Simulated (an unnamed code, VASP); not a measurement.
# BaPbO3: results and run times by method

The system is a crystal of composition BaPbO3. A run at the HSE06 level (5 atoms, 4×4×4 k mesh) took 45 s in the unnamed code, on one NVIDIA H100 GPU and 2 threads of an AMD EPYC 7R13 (Zen 3).

Cell: 5 atoms, space group Pm-3m, edges of 4.362 Å, angles of 90°, 16.60 Å³ per atom. Single points with forces and stress, run with the unnamed code. Settings: no spin polarisation.

| Method | Basis | k mesh | Gap (eV) | Pressure (GPa) | Wall time | Hardware | Notes |
| --- | --- | --- | --- | --- | --- | --- | --- |
| PBE | PAW, 420 eV | 4×4×4 | none | −1.1 | 1.4 s | 1 thread, AMD EPYC 7B13 (Zen 3) |  |
| r²SCAN | PAW, 500 eV | 6×6×6 | none | −5.2 | 14 s | 2 threads, Intel Xeon at 2.5 GHz (Skylake/Cascade Lake) | also bands on a path |
| HSE06 | PAW, 420 eV | 4×4×4 | none | −6.7 | 45 s | 1 × NVIDIA H100 + 2 threads, AMD EPYC 7R13 (Zen 3) | also bands on a path |
| PBE0 | PAW, 420 eV | 4×4×4 | none | −6.9 | 19 s | 1 × NVIDIA H100 + 2 threads, AMD EPYC 7R13 (Zen 3) | also fields on a grid |

No ratio to PBE is drawn for r²SCAN, HSE06 or PBE0, since the runs differ in hardware and settings.

The starting cell is the same as above. Relaxations of cell and atoms, run with VASP 6.6.1. Settings: no spin polarisation.

| Method | Basis | k mesh | Relaxed volume (Å³/atom) | Gap (eV) | Hardware |
| --- | --- | --- | --- | --- | --- |
| PBEsol | PAW (Ba_sv, O, Pb_d), 600 eV | 8×8×8 | 15.80 | none | 1 MPI rank, Intel Xeon Platinum 8259CL (Cascade Lake) |
| r²SCAN | PAW (Ba_sv, O, Pb_d), 660 eV | 6×6×6 | 15.94 | none | 1 MPI rank, AMD EPYC 9R14 (Zen 4) |

Each step of the r²SCAN (VASP) run was launched with `mpirun -np 1 vasp_std > vasp.out`.

Each time is the wall time of a single run on a host shared with other jobs, which makes it rough. Other jobs may have used the GPU too. The times of the unnamed code are those of a development build of December 2026. The results hold for the settings shown, and need not be converged.
